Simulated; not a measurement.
# The cost of calculations on LuCoC

The system is a crystal of composition LuCoC. A relaxation of cell and atoms at the r²SCAN level (6 atoms, 10×10×6 k mesh) finished in 15 min, on 1 thread of an Arm Neoverse V1.

Starting cell: 6 atoms, space group P4_2/mmc, edges of 3.590, 3.590 and 6.578 Å, angles of 90°, 14.13 Å³ per atom. Relaxations of cell and atoms, computed with an electronic-structure code. Further output: populations. Settings: a 10×10×6 k mesh; spin-polarised.

| Method | Basis | Relaxed volume (Å³/atom) | Gap (eV) | Net moment (μB) | Wall time | Hardware |
| --- | --- | --- | --- | --- | --- | --- |
| PBE | PAW, 420 eV | 14.23 | none | 0.83 | 5.5 min | 1 thread, Arm Neoverse V2 |
| r²SCAN | PAW, 500 eV | 14.19 | none | 2.30 | 15 min | 1 thread, Arm Neoverse V1 |

No ratio is drawn from the two times, since the runs differ in hardware and settings.

The r²SCAN run was launched with `dft run input.yaml --threads 1 --pin off --max-ram 2560MiB --backend cpu --events-out ev --progress --plain --runs-dir out`.

Each time is the wall time of a single run on a host shared with other jobs, which makes it rough. The times of the program are those of a development build of December 2026. With spin, its times can include a search for a lower state. Some runs may not have reached the lowest state. The results hold for the settings shown, and need not be converged.
